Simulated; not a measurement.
# MgAlNO2 at 2 levels of theory: results, times and hardware

MgAlNO2 has 5 atoms, and is taken here as neutral and with spin multiplicity 1. A run at the r²SCAN-D4/def2-SVP level (78 basis functions) finished in 2.7 s, on 1 thread of an Arm Neoverse V2. Every run below took under ten seconds.

Neighbour distances include: Mg–Al 2.56 Å, Al–O 1.62 to 1.72 Å, Al–N 1.86 Å, Mg–O 2.25 Å. Single points, computed with an electronic-structure code. Each run used 1 thread of an Arm Neoverse V2.

| Method | Basis | Energy (hartree) | Wall time | Notes |
| --- | --- | --- | --- | --- |
| r²SCAN-D4 | def2-SVP (78 functions) | −647.17148 | 2.7 s | no search from other starts |
| HF | STO-3G (33 functions) | −637.38449 | 0.24 s |  |

No cost ratio is given, since the runs differ in settings.

The r²SCAN-D4/def2-SVP run was launched with `dft run input.yaml --threads 1 --pin off --max-ram 2610MiB --events-out events.jsonl --progress --plain --runs-dir runs`.

Times are wall-clock times, each measured once on a shared host, where other jobs can slow it. The times of the program are those of a development build of December 2026. Unless noted, its times include a search for a lower state from other starts. Results belong to these settings; their convergence is not shown here.
